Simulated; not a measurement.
# The cost of calculations on Cd16Si16P31Br

The system is a supercell of composition Cd16Si16P31Br with a charge of +2 per cell. A run at the HSE06 level (64 atoms, 1×1×1 k mesh) needed 48 s, on one NVIDIA H100 GPU and 2 threads of an AMD EPYC 7R13 (Zen 3). Every run below took under a minute.

Cell: 64 atoms, edges of 11.289, 11.289 and 10.501 Å, angles of 90°, 20.91 Å³ per atom. Single points with forces, populations and analysis of states, run with an electronic-structure code. Settings: plane waves to 420 eV with PAW; no spin polarisation. Hardware for each run: one NVIDIA H100 GPU and 2 threads of an AMD EPYC 7R13 (Zen 3).

| Method | k mesh | Gap (eV) | Largest force (eV/Å) | Wall time | Notes |
| --- | --- | --- | --- | --- | --- |
| PBE | 1×1×1 shifted | 1.51 | 0.149 | 7.3 s | symmetry off |
| PBEsol | 1×1×1 | 0.93 | 0.276 | 8.1 s |  |
| HSE06 | 1×1×1 | 1.68 | 0.529 | 48 s |  |

No ratio to PBE is drawn for HSE06, since the runs differ in settings. From PBEsol to HSE06 the gap goes from 0.93 to 1.68 eV.

The HSE06 run was launched with `dft run in.yaml --threads 2 --pin off --max-ram 20900MiB --runs-dir r --events-out ev --progress --plain --backend cuda --devices 0, --max-vram 18GiB`.

Times are wall-clock times, each measured once on a shared host, where other jobs can slow it. Other jobs may have used the GPU too. The times of the program are those of a development build of December 2026. Gaps lie between the cell's highest filled and lowest empty level on the k mesh. Results belong to these settings; their convergence is not shown here.
